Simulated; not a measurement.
# What HF and r²SCAN cost for C3H5Sn

C3H5Sn (SMILES C[C]1=[CH][SnH-]1) has 9 atoms, and is taken here with a charge of −1 and with spin multiplicity 1. A run at the r²SCAN-D4/def2-SVPD level (132 basis functions) finished in 1.9 s, on 2 threads of an Intel Xeon Platinum 8375C (Ice Lake).

Neighbour distances: Sn–C 2.18 Å, C–C 1.32 to 1.49 Å, Sn–H 1.97 Å, C–H 1.09 to 1.10 Å. Single points, computed with an electronic-structure code. Each run used 2 threads of an Intel Xeon Platinum 8375C (Ice Lake).
- r²SCAN-D4 (def2-SVPD, 132 functions; no search from other starts; core potential): 1.9 s; energy −331.49396 hartree
- HF (STO-3G, 47 functions): 0.44 s; energy −6078.14432 hartree

No ratio is drawn from the two times, since the runs differ in settings.

The r²SCAN-D4/def2-SVPD run was launched with `dft run input.yaml --threads 2 --pin off --max-ram 4350MiB --events-out events.jsonl --progress --plain --runs-dir runs`.

Times are wall-clock times, each measured once on a shared host, where other jobs can slow it. The times of the program are those of a development build of December 2026. Unless noted, its times include a search for a lower state from other starts. Results belong to these settings; their convergence is not shown here.
